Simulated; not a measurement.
# Timings for AuHg32S32: PBEsol and HSE06

The system is a supercell of composition AuHg32S32 with a charge of +1 per cell. A run at the HSE06 level (65 atoms, 1×1×1 shifted k mesh) needed 59 s, on one NVIDIA GB300 GPU and 8 threads of an Arm Neoverse V2. Every run below took under a minute.

Cell: 65 atoms, edges of 11.754 Å, angles of 90°, 24.98 Å³ per atom. Single point with forces, populations and analysis of states, run with an electronic-structure code. Settings: plane waves to 420 eV with PAW; a 1×1×1 shifted k mesh; no spin polarisation; symmetry off. HSE06 took 59 s on one NVIDIA GB300 GPU and 8 threads of an Arm Neoverse V2. Result: gap 1.79 eV, largest force 0.128 eV/Å.

Starting cell: 65 atoms, edges of 11.754 Å, angles of 90°, 24.98 Å³ per atom. Its atoms' positions may differ from those above. Relaxation of the atoms, computed with an electronic-structure code. Further output: populations. Settings: plane waves to 420 eV with PAW; a 1×1×1 shifted k mesh; no spin polarisation; symmetry off. PBEsol took 31 s on one NVIDIA GB300 GPU and 8 threads of an Arm Neoverse V2. Result: gap 0.94 eV.

The HSE06 run was launched with `dft run in.yaml --threads 8 --pin off --max-ram 118750MiB --runs-dir r --events-out ev --progress --plain --backend cuda --devices 0,`.

Times are wall-clock times, each measured once on a host shared with other jobs, which makes it rough. Other jobs may have used the GPU too. The program was a development build of December 2026, and later builds may differ in speed. Gaps lie between the cell's highest filled and lowest empty level on the k mesh. Results belong to these settings; their convergence is not shown here.
